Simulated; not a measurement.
# CH2SSi at 2 levels of theory: results, times and hardware

CH2SSi has 5 atoms, and is taken here with a charge of +1 and with spin multiplicity 2. A run at the r²SCAN-D4/def2-SVP level (60 basis functions) took 4.5 s, on 1 thread of an Arm Neoverse V2. Every run below took under ten seconds.

Neighbour distances: C–S 1.55 Å, Si–C 1.83 Å. No bond of normal length joins CSSi, H and H, which come within 0.81 Å. Single points, run with an electronic-structure code. Settings: unrestricted. Each one ran with 1 thread of an Arm Neoverse V2.

| Method | Basis | Energy (hartree) | Wall time | Notes |
| --- | --- | --- | --- | --- |
| r²SCAN-D4 | def2-SVP (60 functions) | −726.23655 | 4.5 s | no search from other starts |
| HF | STO-3G (25 functions) | −717.01942 | 0.74 s |  |

No ratio is drawn from the two times, since the runs differ in settings. ⟨S²⟩ of the unrestricted determinant reaches 1.34, against 0.75 for a pure spin state.

The r²SCAN-D4/def2-SVP run was launched with `dft run input.yaml --threads 1 --pin off --max-ram 2610MiB --events-out events.jsonl --progress --plain --runs-dir runs`.

Each time is the wall time of a single run on a host shared with other jobs, which makes it rough. The times of the program are those of a development build of December 2026. Unless noted, its times include a search for a lower state from other starts. The results hold for the settings shown, and need not be converged.
